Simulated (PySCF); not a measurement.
# C7H6O2 at 2 levels of theory: results, times and hardware

C7H6O2 (SMILES C#CC#CCC(=O)OC) has 15 atoms, and is taken here as neutral and with spin multiplicity 1. An NMR calculation at the PBE0/pcSseg-1 level (183 basis functions) finished in 24 s in PySCF, on 1 thread of an Arm Neoverse V1.

Neighbour distances: C–O 1.20 to 1.42 Å, C–C 1.20 to 1.52 Å, C–H 1.05 to 1.10 Å. NMR calculations, run with PySCF 2.14.0 (with in-house routines). Settings: density fitting. Each run used 1 thread of an Arm Neoverse V1.
- BHandHLYP (pcSseg-0, 93 functions): 7.3 s; mean C shielding 110.3 ppm, mean H shielding 29.73 ppm, HOMO–LUMO gap 8.94 eV
- PBE0 (pcSseg-1, 183 functions; also field gradients): 24 s; mean C shielding 108.1 ppm, mean H shielding 28.26 ppm, HOMO–LUMO gap 6.63 eV

No cost ratio is given, since the runs differ in settings.

Each time is the wall time of a single run on a host shared with other jobs, which makes it rough. Results belong to these settings; their convergence is not shown here.
